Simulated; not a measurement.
# Timings for LiAlH4: PBE and r²SCAN

The system is a periodic cell of composition LiAlH4. A run at the r²SCAN level (18 atoms, 6×6×2 k mesh) finished in 5.3 min, on 1 thread of an Arm Neoverse V1.

Cell: 18 atoms, edges of 5.099, 5.099 and 11.311 Å, angles of 90°, 90° and 120°, 14.15 Å³ per atom. Single points with forces, stress, bands on a path, DOS, populations and fields on a grid, computed with an electronic-structure code. Settings: a 6×6×2 k mesh; no spin polarisation. Each one ran with 1 thread of an Arm Neoverse V1.
- PBE (plane waves to 420 eV with PAW): 2.9 min; gap 5.58 eV, pressure 0.0 GPa, largest force 0.009 eV/Å
- r²SCAN (plane waves to 500 eV with PAW): 5.3 min; gap 6.06 eV, pressure −0.8 GPa, largest force 0.118 eV/Å

No ratio is drawn from the two times, since the runs differ in settings.

The r²SCAN run was launched with `dft run input.yaml --threads 1 --pin off --max-ram 2560MiB --backend cpu --events-out ev --progress --plain --runs-dir out`.

Times are wall-clock times, each measured once on a shared host, where other jobs can slow it. The times of the program are those of a development build of December 2026. Gaps are read on the k mesh, which can miss the band edges. Results belong to these settings; their convergence is not shown here.
